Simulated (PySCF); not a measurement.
# C3H5F3S at 3 levels of theory: results, times and hardware

C3H5F3S (SMILES CC(S)C(F)(F)F) has 12 atoms, and is taken here as neutral and with spin multiplicity 1. An NMR calculation at the PBE0/pcSseg-1 level (151 basis functions) finished in 15 s in PySCF, on 1 thread of an Arm Neoverse V1. Every run below took under a minute.

Neighbour distances include: C–S 1.83 Å, C–F 1.34 Å, C–C 1.52 Å, S–H 1.33 Å. NMR calculations, computed with PySCF 2.14.0 (with in-house routines). Settings: density fitting. Each one ran with 1 thread of an Arm Neoverse V1.

| Method | Basis | Mean C shielding (ppm) | Mean H shielding (ppm) | HOMO–LUMO gap (eV) | Wall time | Notes |
| --- | --- | --- | --- | --- | --- | --- |
| BLYP | pcSseg-1 (151 functions) | 105.3 | 29.89 | 5.41 | 20 s |  |
| PBE0 | pcSseg-1 (151 functions) | 119.0 | 29.75 | 7.77 | 15 s | also field gradients |
| X3LYP | cc-pVDZ (127 functions) | 127.8 | 30.11 | 7.49 | 14 s |  |

No ratio to BLYP/pcSseg-1 is drawn for PBE0/pcSseg-1 or X3LYP/cc-pVDZ, since the runs differ in settings.

Times are wall-clock times, each measured once on a host shared with other jobs, which makes it rough. Results belong to these settings; their convergence is not shown here.
